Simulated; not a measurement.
# C2H10O4SiZn: results and run times by method

C2H10O4SiZn has 18 atoms, and is taken here as neutral and with spin multiplicity 1. A run at the CCSD(T)/def2-TZVPP level needed 24 s, on one NVIDIA H100 GPU and 4 threads of an AMD EPYC 7R13 (Zen 3).

Neighbour distances include: Zn–O 2.28 Å, Zn–C 1.96 to 1.97 Å, Si–O 1.63 to 1.68 Å, O–H 0.96 to 0.97 Å. Single points, computed with an electronic-structure code. Settings: def2-TZVPP. Each run used one NVIDIA H100 GPU and 4 threads of an AMD EPYC 7R13 (Zen 3).

| Method | Energy (hartree) | Dipole (D) | Wall time | Notes |
| --- | --- | --- | --- | --- |
| PBE-D4 | −2451.57877 | 1.87 | 1.8 s | also forces |
| r²SCAN-D4 | −2452.19509 | 1.93 | 2.2 s | also forces |
| B3LYP-D4 | −2452.52419 | 1.92 | 2.6 s | also forces |
| PBE0-D4 | −2451.63890 | 1.91 | 2.3 s | also forces |
| ωB97M-V | −2452.17129 | 1.97 | 3.8 s | also forces |
| PBE-QIDH | −2451.37396 | – | 2.9 s |  |
| MP2 | −2450.44892 | – | 2.3 s |  |
| CCSD(T) | −2450.47556 | – | 24 s |  |

No ratio to PBE-D4 is drawn for the higher levels, because of different settings or a GPU on a shared host.

Times are wall-clock times, each measured once on a host shared with other jobs, which makes it rough. Other jobs may have used the GPU too. The times of the program are those of a development build of December 2026. Unless noted, its times include a search for a lower state from other starts. Results belong to these settings; their convergence is not shown here.
